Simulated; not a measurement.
Si2SbPH6: results and run times by method

Si2SbPH6 (SMILES [SiH2]1[SiH2][SbH][PH]1) has 10 atoms, and is taken here as neutral and with spin multiplicity 1. A run at the CCSD(T)/def2-SVP level (110 basis functions) needed 8.4 s, on 2 threads of an Intel Xeon 6975P-C (Granite Rapids). Every run below took under ten seconds.

Neighbour distances include: Sb–P 2.59 Å, Si–Sb 2.61 Å, Si–P 2.29 Å, Si–Si 2.33 Å. Single points, computed with an electronic-structure code. Settings: core potential. Hardware for each run: 2 threads of an Intel Xeon 6975P-C (Granite Rapids).

Method   Basis                       Energy (hartree)  Correlation energy (hartree)  Wall time  Notes
MP2      def2-TZVPP (260 functions)  −1162.15161       −0.75397                      7.2 s      19 frozen orbitals
CCSD(T)  def2-SVP (110 functions)    −1161.58370       −0.51855                      8.4 s      19 frozen orbitals

No cost ratio is given, since the runs differ in settings.

Another geometry was used too. Neighbour distances include: Sb–P 2.52 Å, Si–Sb 2.61 Å, Si–P 2.26 Å, Si–Si 2.34 Å. Single point, computed with an electronic-structure code. Settings: def2-SVP (110 functions); no search from other starts; core potential. r²SCAN-D4 took 1.1 s on 2 threads of an Intel Xeon 6975P-C (Granite Rapids). Result: energy −1163.92991 hartree, HOMO–LUMO gap 4.08 eV.

The CCSD(T)/def2-SVP run was launched with:
    dft run input.yaml --threads 2 --pin off --max-ram 4350MiB --events-out events.jsonl --progress --plain --runs-dir runs

Times are wall-clock times, each measured once on a host shared with other jobs, which makes it rough. The times of the program are those of a development build of December 2026. Unless noted, its times include a search for a lower state from other starts. Results belong to these settings; their convergence is not shown here.
